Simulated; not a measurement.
# The cost of calculations on AlBSi2H7

AlBSi2H7 has 11 atoms, and is taken here with a charge of +1 and with spin multiplicity 1. A run at the r²SCAN-D4/def2-SVP level (103 basis functions) took 3.9 s, on 1 thread of an Intel Xeon Platinum 8259CL (Cascade Lake).

Neighbour distances include: Si–Si 2.45 Å, Al–Si 2.53 to 2.83 Å, B–Si 2.01 Å, Al–B 2.29 Å. Single points, computed with an electronic-structure code. Each one ran with 1 thread of an Intel Xeon Platinum 8259CL (Cascade Lake).
- r²SCAN-D4 (def2-SVP, 103 functions; no search from other starts): 3.9 s; energy −849.70708 hartree, HOMO–LUMO gap 2.04 eV
- HF (STO-3G, 39 functions): 0.42 s; energy −838.36674 hartree

No ratio is drawn from the two times, since the runs differ in settings.

The r²SCAN-D4/def2-SVP run was launched with `dft run input.yaml --threads 1 --pin off --max-ram 2610MiB --events-out events.jsonl --progress --plain --runs-dir runs`.

Each time is the wall time of a single run on a host shared with other jobs, which makes it rough. The program was a development build of December 2026, and later builds may differ in speed. Unless noted, its times include a search for a lower state from other starts. Results belong to these settings; their convergence is not shown here.
